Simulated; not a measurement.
# Timings for CH6BrFOSiTi: PBE, MP2 and more

CH6BrFOSiTi has 12 atoms, and is taken here with a charge of +1 and with spin multiplicity 2. A run at the MP2/def2-QZVPP level (603 basis functions) took 50 s, on one NVIDIA H100 GPU and 1 thread of an AMD EPYC 7R13 (Zen 3).

Neighbour distances include: Ti–Br 2.36 Å, Ti–F 1.74 Å, Ti–O 1.75 Å, Ti–C 2.03 Å. The geometry need not be a minimum. Single points, run with an electronic-structure code. Settings: unrestricted. Hardware for each run: one NVIDIA H100 GPU and 1 thread of an AMD EPYC 7R13 (Zen 3).

| Method | Basis | Energy (hartree) | Correlation energy (hartree) | Wall time | Notes |
| --- | --- | --- | --- | --- | --- |
| PBE | def2-TZVP (259 functions) | −3928.90213 | – | 18 s |  |
| r²SCAN | def2-TZVP (259 functions) | −3929.71671 | – | 18 s |  |
| B3LYP | def2-TZVP (259 functions) | −3929.94249 | – | 11 s |  |
| PBE0 | def2-TZVP (259 functions) | −3929.00971 | – | 6.5 s |  |
| ωB97M-V | def2-TZVP (259 functions) | −3929.54737 | – | 9.5 s |  |
| B2PLYP | def2-TZVP (259 functions) | −3928.93633 | – | 6.5 s | 31 frozen orbitals |
| MP2 | def2-TZVPP (331 functions) | −3926.49886 | −1.09017 | 18 s | 31 frozen orbitals |
| MP2 | def2-QZVPP (603 functions) | −3926.66713 | −1.17366 | 50 s | 31 frozen orbitals |

No ratio to PBE/def2-TZVP is drawn for the higher levels, because of different settings or searches for a lower state.

The MP2/def2-QZVPP run was launched with `dft run in.yaml --threads 1 --pin off --events-out ev --progress --plain --max-ram 16896MiB --backend cuda --devices 0, --max-vram 18GiB`.

Each time is the wall time of a single run on a shared host, where other jobs can slow it. Other jobs may have used the GPU too. The times of the program are those of a development build of December 2026. Unless noted, its times include a search for a lower state from other starts. Results belong to these settings; their convergence is not shown here.
